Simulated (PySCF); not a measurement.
C3DyN3 at 2 levels of theory: results, times and hardware

C3DyN3 has 7 atoms, and is taken here with a charge of −1 and with spin multiplicity 1. A run at the CAM-B3LYP level (115 basis functions) needed 8.9 s in PySCF, on 2 threads of an Arm Neoverse V1, building on an earlier run. Every run below took under ten seconds.

Neighbour distances: Dy–C 2.59 Å, C–N 1.17 Å. Single points with forces, computed with PySCF 2.14.0. Settings: Dy lcecp-0-SVP with ECP56, C def2-SVP, N def2-SVP (115 functions); density fitting; 10 f electrons in the core, outside the multiplicity; started from an earlier run. Each run used 2 threads of an Arm Neoverse V1.

Method     Energy (hartree)  HOMO–LUMO gap (eV)  Wall time
BLYP       −309.30509        4.45                6.3 s
CAM-B3LYP  −309.22587        8.88                8.9 s

No cost ratio is given, because of a start from an earlier run.

The CAM-B3LYP run was launched with:
    OMP_NUM_THREADS=2 python run.py

Times are wall-clock times, each measured once on a host shared with other jobs, which makes it rough. Results belong to these settings; their convergence is not shown here.
